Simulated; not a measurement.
Cd16Si16P32F: results and run times by method

The system is a supercell of composition Cd16Si16P32F with a charge of −1 per cell. A run at the HSE06 level (65 atoms, 1×1×1 shifted k mesh) finished in 21 s, on one NVIDIA GB200 GPU and 8 threads of an Arm Neoverse V2. Every run below took under a minute.

Cell: 65 atoms, edges of 11.289, 11.289 and 10.501 Å, angles of 90°, 20.59 Å³ per atom. Single point with forces, populations and analysis of states, run with an electronic-structure code. Settings: plane waves to 420 eV with PAW; a 1×1×1 shifted k mesh; no spin polarisation; symmetry off. HSE06 took 21 s on one NVIDIA GB200 GPU and 8 threads of an Arm Neoverse V2. Result: gap 2.66 eV, largest force 0.277 eV/Å.

Starting cell: 65 atoms, edges of 11.289, 11.289 and 10.501 Å, angles of 90°, 20.59 Å³ per atom. Its atoms' positions may differ from those above. Relaxation of the atoms, run with an electronic-structure code. Further output: populations. Settings: plane waves to 420 eV with PAW; a 1×1×1 shifted k mesh; no spin polarisation; symmetry off. PBEsol took 11 s on one NVIDIA GB200 GPU and 8 threads of an Arm Neoverse V2. Result: gap 1.85 eV.

The HSE06 run was launched with:
    dft run in.yaml --threads 8 --pin off --max-ram 118750MiB --runs-dir r --events-out ev --progress --plain --backend cuda --devices 0, --max-vram 170GiB

Times are wall-clock times, each measured once on a shared host, where other jobs can slow it. Other jobs may have used the GPU too. The program was a development build of December 2026, and later builds may differ in speed. Gaps lie between the cell's highest filled and lowest empty level on the k mesh. Results belong to these settings; their convergence is not shown here.
